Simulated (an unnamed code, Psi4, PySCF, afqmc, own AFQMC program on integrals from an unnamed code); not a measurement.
# How long does CCSD(T) take for BH?

BH has 2 atoms, and is taken here as neutral and with spin multiplicity 3, which need not be its ground state. A run at the CCSD(T)/def2-QZVPPD level (96 basis functions) needed 3.9 s in the unnamed code, on one NVIDIA H100 GPU and 1 thread of an AMD EPYC 7R13 (Zen 3).

Neighbour distances: B–H 1.26 Å. Single points, run with the unnamed code.

| Method | Basis | Energy (hartree) | Correlation energy (hartree) | Wall time | Hardware | Notes |
| --- | --- | --- | --- | --- | --- | --- |
| PBE | aug-cc-pVDZ (32 functions) | −25.19871 | – | 0.36 s | 1 thread, Arm Neoverse V2 | unrestricted |
| revPBE | aug-cc-pVDZ (32 functions) | −25.24394 | – | 0.36 s | 1 thread, Arm Neoverse V2 | unrestricted |
| r²SCAN | aug-cc-pVDZ (32 functions) | −25.23350 | – | 0.81 s | 1 thread, Arm Neoverse V2 | unrestricted |
| HF | aug-cc-pVDZ (32 functions) | −25.11000 | – | 0.09 s | 1 thread, Arm Neoverse V2 | unrestricted |
| B3LYP | aug-cc-pVDZ (32 functions) | −25.25125 | – | 0.30 s | 1 thread, Arm Neoverse V2 | unrestricted |
| PBE0 | aug-cc-pVDZ (32 functions) | −25.20879 | – | 0.27 s | 1 thread, Arm Neoverse V2 | unrestricted |
| ωB97M-V | aug-cc-pVDZ (32 functions) | −25.22313 | – | 0.93 s | 1 thread, Arm Neoverse V2 | unrestricted |
| B2PLYP | aug-cc-pVDZ (32 functions) | −25.21498 | – | 0.36 s | 1 thread, Arm Neoverse V2 | 1 frozen orbital; unrestricted |
| MP2 | aug-cc-pVDZ (32 functions) | −25.15197 | −0.04317 | 0.15 s | 1 thread, Arm Neoverse V2 | 1 frozen orbital; restricted open-shell |
| RPA@PBE | aug-cc-pVDZ (32 functions) | −25.22329 | −0.11832 | 0.51 s | 1 thread, Arm Neoverse V2 | 1 frozen orbital; unrestricted |
| FIC-NEVPT4(SD)(4,6) | def2-TZVP (37 functions) | −25.17616 | – | 0.90 s | 1 thread, Arm Neoverse V2 | frozen core; restricted open-shell |
| CCSD(T) | aug-cc-pVDZ (32 functions) | −25.16872 | −0.05872 | 0.30 s | 1 thread, Arm Neoverse V2 | 1 frozen orbital; unrestricted |
| CCSD(T) | def2-QZVPPD (96 functions) | −25.18466 | −0.06934 | 3.9 s | 1 × NVIDIA H100 + 1 thread, AMD EPYC 7R13 (Zen 3) | 1 frozen orbital; unrestricted |
| CCSDT(Q) | aug-cc-pVDZ (32 functions) | −25.16918 | −0.05918 | 1.6 s | 1 thread, Arm Neoverse V2 | 1 frozen orbital; unrestricted |
| full CI | aug-cc-pVDZ (32 functions) | −25.16917 | – | 0.78 s | 1 thread, Arm Neoverse V2 | 1 frozen orbital; restricted open-shell |

No ratio to PBE/aug-cc-pVDZ is drawn for the higher levels, because of different hardware or settings or searches for a lower state. CCSDT(Q)/aug-cc-pVDZ lies 0.46 millihartree below CCSD(T)/aug-cc-pVDZ.

The geometry is the same as above. Single point, run with afqmc (an in-house AFQMC program). Settings: aug-cc-pVDZ (32 functions); unrestricted; 4 correlated electrons; integrals made beforehand; AFQMC/HF (phaseless, with the HF trial state; statistical error 0.39 millihartree) on one NVIDIA H100 GPU and 2 threads of an AMD EPYC 7R13 (Zen 3). Result: energy −25.16780 hartree.

Another geometry was used too. Neighbour distances: B–H 1.23 Å. Single points, run with Psi4 1.11. Settings: def2-TZVPPD (54 functions); unrestricted.

| Method | Energy (hartree) | Correlation energy (hartree) | Dipole (D) | Hardware | Notes |
| --- | --- | --- | --- | --- | --- |
| revPBE | −25.24918 | – | 0.20 | 1 thread, AMD EPYC 7R43 (Zen 3) |  |
| r²SCAN | −25.23933 | – | 0.15 | 1 thread, AMD EPYC 7R43 (Zen 3) |  |
| HF | −25.11601 | – | 0.12 | 1 thread, AMD EPYC 7R43 (Zen 3) | also forces |
| PBE0 | −25.21418 | – | 0.20 | 1 thread, AMD EPYC 7R43 (Zen 3) |  |
| DSD-PBEP86 | −25.19297 | – | – | 1 thread, AMD EPYC 7B13 (Zen 3) | 1 frozen orbital; density fitting for correlation |
| MP2 | −25.16642 | −0.05041 | – | 1 thread, AMD EPYC 7R43 (Zen 3) | 1 frozen orbital |
| MP3 | −25.17682 | −0.06081 | – | 1 thread, AMD EPYC 7B13 (Zen 3) | 1 frozen orbital |
| CCSD(T) | −25.18221 | −0.06620 | – | 1 thread, AMD EPYC 7R43 (Zen 3) | 1 frozen orbital |

MP2 gives 76 % of the correlation energy of CCSD(T).

The geometry is the same as just above. Single points, computed with PySCF 2.14.0. Settings: ccECP-cc-pVDZ (18 functions); unrestricted; core potential. Each run used 1 thread of an Arm Neoverse V2.

| Method | Energy (hartree) | Correlation energy (hartree) | Dipole (D) |
| --- | --- | --- | --- |
| PBE | −3.19630 | – | 0.28 |
| r²SCAN | −3.20075 | – | 0.26 |
| B3LYP | −3.20320 | – | 0.26 |
| B2PLYP | −3.18042 | – | – |
| MP2 | −3.16671 | −0.03990 | – |
| CISD | −3.18125 | −0.05443 | – |
| CCSD(T) | −3.18233 | −0.05552 | – |
| CCSDT | −3.18270 | −0.05588 | – |

No ratio to PBE is drawn for the higher levels, because of a very short run.

The CCSD(T)/def2-QZVPPD run was launched with `dft run in.yaml --threads 1 --pin off --events-out ev --progress --plain --max-ram 15360MiB --backend cuda --devices 0, --max-vram 18GiB`.

Times are wall-clock times, each measured once on a shared host, where other jobs can slow it. Other jobs may have used the GPU too. The unnamed code was a development build of December 2026, and later builds may differ in speed. Unless noted, its times include a search for a lower state from other starts. Results belong to these settings; their convergence is not shown here.
